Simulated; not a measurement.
# Timings for InSi2H3Cl: HF and r²SCAN

InSi2H3Cl (SMILES [SiH2][In]1[SiH][Cl]->1) has 7 atoms, and is taken here as neutral and with spin multiplicity 2. A run at the r²SCAN-D4/def2-SVP level (95 basis functions) finished in 2.3 s, on 2 threads of an Intel Xeon 6975P-C (Granite Rapids).

Neighbour distances: In–Cl 2.69 Å, In–Si 2.71 to 2.74 Å, Si–Cl 2.35 Å, Si–H 1.50 to 1.52 Å. Single points, run with an electronic-structure code. Settings: unrestricted. Each one ran with 2 threads of an Intel Xeon 6975P-C (Granite Rapids).

| Method | Basis | Energy (hartree) | Wall time | Notes |
| --- | --- | --- | --- | --- |
| r²SCAN-D4 | def2-SVP (95 functions) | −1230.74580 | 2.3 s | no search from other starts; core potential |
| HF | STO-3G (57 functions) | −6710.34971 | 1.8 s |  |

No ratio is drawn from the two times, since the runs differ in settings. ⟨S²⟩ of the unrestricted determinant reaches 1.08, against 0.75 for a pure spin state.

The r²SCAN-D4/def2-SVP run was launched with `dft run input.yaml --threads 2 --pin off --max-ram 4350MiB --events-out events.jsonl --progress --plain --runs-dir runs`.

Times are wall-clock times, each measured once on a host shared with other jobs, which makes it rough. The program was a development build of December 2026, and later builds may differ in speed. Unless noted, its times include a search for a lower state from other starts. The results hold for the settings shown, and need not be converged.
